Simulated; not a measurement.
# How long does PBE0 take for CH10Si3?

CH10Si3 has 14 atoms, and is taken here as neutral and with spin multiplicity 3, which need not be its ground state. A run at the PBE0-D4/def2-TZVP level (202 basis functions) finished in 20 s, on 4 threads of an Intel Xeon at 2.8 GHz. Every run below took under a minute.

Neighbour distances: Si–C 1.90 Å, Si–H 1.51 Å, C–H 1.11 Å. Single points, run with an electronic-structure code. Settings: def2-TZVP (202 functions); unrestricted; no search from other starts. Hardware for each run: 4 threads of an Intel Xeon at 2.8 GHz.
- PBE-D4 (started from an earlier run): 9.0 s; energy −911.87584 hartree
- r²SCAN-D4 (started from an earlier run): 15 s; energy −912.27468 hartree
- PBE0-D4: 20 s; energy −911.95915 hartree

No ratio to PBE-D4 is drawn for r²SCAN-D4 or PBE0-D4, because of different settings or a start from an earlier run.

The PBE0-D4 run was launched with `dft run in.yaml --threads 4 --pin off --events-out ev --progress --plain --max-ram 4787MiB`.

Each time is the wall time of a single run on a host shared with other jobs, which makes it rough. The program was a development build of December 2026, and later builds may differ in speed. Results belong to these settings; their convergence is not shown here.
